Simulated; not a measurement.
# What HF and r²SCAN cost for CHFO2

CHFO2 (SMILES OF.[C-]#[O+]) has 5 atoms, and is taken here as neutral and with spin multiplicity 1. A run at the r²SCAN-D4/def2-SVP level (61 basis functions) took 0.64 s, on 2 threads of an Arm Neoverse V2.

Neighbour distances: O–F 1.39 Å, C–O 1.12 Å, O–H 0.98 Å. No bond of normal length joins CO and HOF, which come within 2.14 Å. Single points, run with an electronic-structure code. Each run used 2 threads of an Arm Neoverse V2.

| Method | Basis | Energy (hartree) | Wall time | Notes |
| --- | --- | --- | --- | --- |
| r²SCAN-D4 | def2-SVP (61 functions) | −288.47770 | 0.64 s | no search from other starts |
| HF | STO-3G (21 functions) | −283.59876 | 0.06 s |  |

No cost ratio is given, since the runs differ in settings.

The r²SCAN-D4/def2-SVP run was launched with `dft run input.yaml --threads 2 --pin off --max-ram 4350MiB --events-out events.jsonl --progress --plain --runs-dir runs`.

Each time is the wall time of a single run on a shared host, where other jobs can slow it. The times of the program are those of a development build of December 2026. Unless noted, its times include a search for a lower state from other starts. Results belong to these settings; their convergence is not shown here.
